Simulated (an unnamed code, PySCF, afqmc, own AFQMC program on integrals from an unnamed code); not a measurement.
# How long does CCSD(T) take for SiNH4?

SiNH4 has 6 atoms, and is taken here with a charge of +1 and with spin multiplicity 1. A run at the CCSD(T)/def2-QZVPP level (247 basis functions) took 4.5 s in the unnamed code, on one NVIDIA H100 GPU and 1 thread of an AMD EPYC 7R13 (Zen 3).

Neighbour distances: Si–N 1.73 Å, Si–H 1.49 Å, N–H 1.01 Å. Single points, computed with the unnamed code.

| Method | Basis | Energy (hartree) | Correlation energy (hartree) | Wall time | Hardware | Notes |
| --- | --- | --- | --- | --- | --- | --- |
| LDA | cc-pVDZ (52 functions) | −344.68831 | – | 0.72 s | 1 thread, Arm Neoverse V1 | unrestricted |
| PBE | cc-pVDZ (52 functions) | −346.11605 | – | 1.4 s | 1 thread, Arm Neoverse V1 | unrestricted |
| r²SCAN | cc-pVDZ (52 functions) | −346.27516 | – | 3.7 s | 1 thread, Arm Neoverse V1 | unrestricted; also forces |
| HF | cc-pVDZ (52 functions) | −345.41693 | – | 0.84 s | 1 thread, Arm Neoverse V1 | unrestricted |
| B3LYP | cc-pVDZ (52 functions) | −346.35852 | – | 1.9 s | 1 thread, Arm Neoverse V1 | unrestricted |
| PBE0 | cc-pVDZ (52 functions) | −346.14555 | – | 2.2 s | 1 thread, Arm Neoverse V1 | unrestricted; also forces |
| r²SCANh | cc-pVDZ (52 functions) | −346.26909 | – | 3.4 s | 1 thread, Arm Neoverse V1 | unrestricted |
| B2PLYP | cc-pVDZ (52 functions) | −346.15260 | – | 3.1 s | 1 thread, Arm Neoverse V1 | 6 frozen orbitals; unrestricted |
| MP2 | cc-pVDZ (52 functions) | −345.68879 | −0.27186 | 1.4 s | 1 thread, Arm Neoverse V1 | no frozen orbitals; unrestricted; also forces |
| RPA@PBE | cc-pVDZ (52 functions) | −345.86298 | −0.46902 | 2.1 s | 1 thread, Arm Neoverse V1 | 6 frozen orbitals; unrestricted |
| CCSD(T) | cc-pVDZ (52 functions) | −345.72296 | −0.30613 | 2.0 s | 1 thread, Arm Neoverse V1 | 6 frozen orbitals; also forces |
| CCSD(T) | def2-QZVPP (247 functions) | −345.85148 | −0.38514 | 4.5 s | 1 × NVIDIA H100 + 1 thread, AMD EPYC 7R13 (Zen 3) | 6 frozen orbitals |
| CCSDT(Q) | cc-pVDZ (52 functions) | −345.72478 | −0.30795 | 13 s | 1 thread, Arm Neoverse V1 | 6 frozen orbitals |
| CCSDTQ | 6-31G (30 functions) | −345.53504 | −0.20554 | 9.5 s | 1 × NVIDIA H100 + 1 thread, AMD EPYC 7R13 (Zen 3) | 6 frozen orbitals |

No ratio to PBE/cc-pVDZ is drawn for the higher levels, because of different hardware or settings or searches for a lower state. CCSDT(Q)/cc-pVDZ lies 1.82 millihartree below CCSD(T)/cc-pVDZ.

The geometry is the same as above. Single point, run with afqmc (an in-house AFQMC program). Settings: 6-31G (30 functions); unrestricted; 12 correlated electrons; integrals made beforehand. AFQMC/CISD (phaseless, with the CISD trial state; statistical error 0.20 millihartree) result: energy −345.53458 hartree.

Another geometry was used too. Neighbour distances: Si–N 1.72 Å, Si–H 1.49 Å, N–H 1.01 Å. Single points, computed with PySCF 2.14.0. Settings: STO-6G (18 functions). Each one ran with 1 thread of an Arm Neoverse V1.

| Method | Energy (hartree) | Correlation energy (hartree) | HOMO–LUMO gap (eV) | Notes |
| --- | --- | --- | --- | --- |
| PBE | −344.92606 | – | 3.72 |  |
| r²SCAN | −345.11182 | – | 4.02 |  |
| B3LYP | −345.15855 | – | 5.34 |  |
| B2PLYP | −344.92145 | – | – | 6 frozen orbitals |
| MP2 | −344.36754 | −0.11218 | – | 6 frozen orbitals |
| CISD | −344.39257 | −0.13721 | – | 6 frozen orbitals |
| CCSD(T) | −344.40976 | −0.15440 | – | 6 frozen orbitals |
| CCSDTQ | −344.40999 | −0.15463 | – | 6 frozen orbitals |

CCSDTQ lies 0.23 millihartree below CCSD(T). The T1 diagnostic reaches 0.046, so coupled cluster is less dependable here than usual.

The CCSD(T)/def2-QZVPP run was launched with `dft run in.yaml --threads 1 --pin off --events-out ev --progress --plain --max-ram 16896MiB --backend cuda --devices 0, --max-vram 18GiB`.

Times are wall-clock times, each measured once on a host shared with other jobs, which makes it rough. Other jobs may have used the GPU too. The unnamed code was a development build of December 2026, and later builds may differ in speed. Unless noted, its times include a search for a lower state from other starts. The results hold for the settings shown, and need not be converged.
